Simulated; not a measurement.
# C4H9NSi: results and run times by method

C4H9NSi (SMILES C#CC(N)[SiH2]C) has 15 atoms, and is taken here as neutral and with spin multiplicity 1. A run at the r²SCAN-D4/def2-SVP level (133 basis functions) finished in 2.6 s, on 2 threads of an Intel Xeon Platinum 8259CL (Cascade Lake).

Neighbour distances include: Si–C 1.89 to 1.93 Å, C–N 1.47 Å, C–C 1.20 to 1.45 Å, Si–H 1.47 Å. Single points, run with an electronic-structure code. Each one ran with 2 threads of an Intel Xeon Platinum 8259CL (Cascade Lake).

| Method | Basis | Energy (hartree) | HOMO–LUMO gap (eV) | Wall time | Notes |
| --- | --- | --- | --- | --- | --- |
| r²SCAN-D4 | def2-SVP (133 functions) | −501.60535 | 6.07 | 2.6 s | no search from other starts |
| HF | STO-3G (43 functions) | −494.12744 | – | 0.38 s |  |

No cost ratio is given, since the runs differ in settings.

The r²SCAN-D4/def2-SVP run was launched with `dft run input.yaml --threads 2 --pin off --max-ram 5220MiB --events-out events.jsonl --progress --plain --runs-dir runs`.

Each time is the wall time of a single run on a shared host, where other jobs can slow it. The times of the program are those of a development build of December 2026. Unless noted, its times include a search for a lower state from other starts. Results belong to these settings; their convergence is not shown here.
